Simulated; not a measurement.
# Timings for C4BO8: PBE, MP2 and more

C4BO8 (SMILES O=C1O[B-]2(OC1=O)OC(=O)C(=O)O2) has 13 atoms, and is taken here with a charge of −1 and with spin multiplicity 1. A run at the MP2/def2-SVPD level (284 basis functions) took 12 s, on 4 threads of an Arm Neoverse V2, building on an earlier run. Every run below took under a minute.

Neighbour distances: C–O 1.20 to 1.33 Å, B–O 1.47 Å, C–C 1.55 Å. Single points, computed with an electronic-structure code. Each run used 4 threads of an Arm Neoverse V2.

| Method | Basis | Energy (hartree) | Correlation energy (hartree) | HOMO–LUMO gap (eV) | Wall time | Notes |
| --- | --- | --- | --- | --- | --- | --- |
| PBE-D4 | def2-TZVPD (505 functions) | −778.93626 | – | 3.56 | 12 s | no search from other starts; started from an earlier run |
| B97M-V | def2-TZVPD (505 functions) | −779.57184 | – | 4.25 | 40 s | no search from other starts; started from an earlier run |
| r²SCAN-D4 | def2-TZVPD (505 functions) | −779.36428 | – | 4.00 | 24 s | no search from other starts; started from an earlier run; also forces |
| HF | pcseg-2 (390 functions) | −775.65563 | – | – | 17 s | also forces |
| B3LYP-D4 | 6-31G (117 functions) | −779.09772 | – | 5.54 | 2.2 s | no search from other starts |
| PBE0-D4 | def2-TZVPD (505 functions) | −778.90726 | – | 6.18 | 35 s | no search from other starts; started from an earlier run; also forces |
| r²SCAN0-D4 | def2-TZVPD (505 functions) | −779.23373 | – | 6.47 | 33 s | no search from other starts; started from an earlier run |
| MP2 | def2-SVPD (284 functions) | −776.91549 | −2.09602 | – | 12 s | 13 frozen orbitals; no search from other starts; started from an earlier run |

No ratio to PBE-D4/def2-TZVPD is drawn for the higher levels, because of different settings or a start from an earlier run.

The MP2/def2-SVPD run was launched with `dft run in.yaml --threads 4 --pin off --events-out ev --progress --plain --max-ram 6963MiB`.

Each time is the wall time of a single run on a host shared with other jobs, which makes it rough. The times of the program are those of a development build of December 2026. Unless noted, its times include a search for a lower state from other starts. The results hold for the settings shown, and need not be converged.
